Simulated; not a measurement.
# C4Be: results and run times by method

C4Be has 5 atoms, and is taken here as neutral and with spin multiplicity 1. A run at the CCSD(T)/def2-TZVPP level (143 basis functions) finished in 9.5 s, on 4 threads of an Arm Neoverse V1, building on an earlier run.

Neighbour distances: C–C 1.26 to 1.70 Å, Be–C 1.64 to 1.79 Å. Single points, run with an electronic-structure code. Settings: no search from other starts; started from an earlier run. Each one ran with 4 threads of an Arm Neoverse V1.
- PBE-D4 (def2-TZVP, 143 functions; also forces): 0.96 s; energy −166.72471 hartree, HOMO–LUMO gap 2.24 eV, dipole 3.91 D
- r²SCAN-D4 (def2-TZVP, 143 functions): 1.7 s; energy −166.84103 hartree, HOMO–LUMO gap 2.54 eV
- BHLYP-D4 (def2-TZVP, 143 functions): 1.1 s; energy −166.83185 hartree, HOMO–LUMO gap 5.61 eV
- LC-ωPBE (def2-TZVP, 143 functions): 1.1 s; energy −166.76988 hartree, HOMO–LUMO gap 8.69 eV
- PBE0-D4 (def2-TZVP, 143 functions): 1.0 s; energy −166.72250 hartree, HOMO–LUMO gap 4.02 eV
- CCSD(T) (def2-TZVPP, 143 functions; 4 frozen orbitals): 9.5 s; energy −166.57020 hartree, correlation energy −0.70718 hartree

No ratio to PBE-D4/def2-TZVP is drawn for the higher levels, since the runs differ in settings.

The CCSD(T)/def2-TZVPP run was launched with `dft run in.yaml --threads 4 --pin off --events-out ev --progress --plain --max-ram 3916MiB`.

Times are wall-clock times, each measured once on a host shared with other jobs, which makes it rough. The times of the program are those of a development build of December 2026. Results belong to these settings; their convergence is not shown here.
